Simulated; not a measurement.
# Timings for FeO: PBE, RPA@PBE and more

FeO has 2 atoms, and is taken here as neutral and with spin multiplicity 1. A run at the RPA@PBE/def2-SVP level (45 basis functions) needed 35 s, on 1 thread of an AMD EPYC 7R13 (Zen 3). Every run below took under five minutes.

Neighbour distances: Fe–O 1.55 Å. Single points, computed with an electronic-structure code. Settings: def2-SVP (45 functions); unrestricted. Hardware for each run: 1 thread of an AMD EPYC 7R13 (Zen 3).

| Method | Energy (hartree) | Correlation energy (hartree) | Wall time | Notes |
| --- | --- | --- | --- | --- |
| PBE | −1338.30030 | – | 29 s |  |
| r²SCAN | −1338.54660 | – | 73 s |  |
| HF | −1336.87691 | – | 14 s |  |
| B3LYP | −1338.61349 | – | 36 s |  |
| HSE06 | −1338.25831 | – | 32 s |  |
| PBE0 | −1338.26730 | – | 31 s |  |
| B2PLYP | −1338.20937 | – | 41 s | 10 frozen orbitals |
| RPA@PBE | −1337.41952 | −0.71468 | 35 s | 10 frozen orbitals |

No ratio to PBE is drawn for the higher levels, because of searches for a lower state. ⟨S²⟩ of the unrestricted determinant reaches 2.77, against 0.00 for a pure spin state.

The RPA@PBE run was launched with `dft run in.yaml --threads 1 --pin off --events-out ev --progress --plain --max-ram 2816MiB --backend cpu`.

Each time is the wall time of a single run on a host shared with other jobs, which makes it rough. The program was a development build of December 2026, and later builds may differ in speed. Unless noted, its times include a search for a lower state from other starts. The results hold for the settings shown, and need not be converged.
